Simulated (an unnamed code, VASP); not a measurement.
AlSe2 at 2 levels of theory: results, times and hardware

The system is a crystal of composition AlSe2. A relaxation of cell and atoms at the r²SCAN level (3 atoms, 5×5×4 k mesh) finished in 58 s in the unnamed code, on 1 thread of an Arm Neoverse V2.

Starting cell: 3 atoms, space group P6/mmm, edges of 4.078, 4.078 and 4.650 Å, angles of 90°, 90° and 60°, 22.32 Å³ per atom. Relaxation of cell and atoms, run with the unnamed code. Settings: plane waves to 500 eV with PAW; a 5×5×4 k mesh; no spin polarisation. r²SCAN took 58 s on 1 thread of an Arm Neoverse V2. Result: relaxed volume 21.47 Å³/atom, no gap.

The starting cell is the same as at the start above. Relaxation of cell and atoms, run with VASP 6.6.1. Settings: plane waves to 600 eV with PAW (Al, Se); a 5×5×4 k mesh; no spin polarisation; PBEsol. Result: relaxed volume 19.70 Å³/atom, no gap.

The r²SCAN run was launched with:
    dft run input.yaml --threads 1 --pin off --max-ram 2560MiB --backend cpu --events-out ev --progress --plain --runs-dir out

Each time is the wall time of a single run on a host shared with other jobs, which makes it rough. The times of the unnamed code are those of a development build of December 2026. Results belong to these settings; their convergence is not shown here.
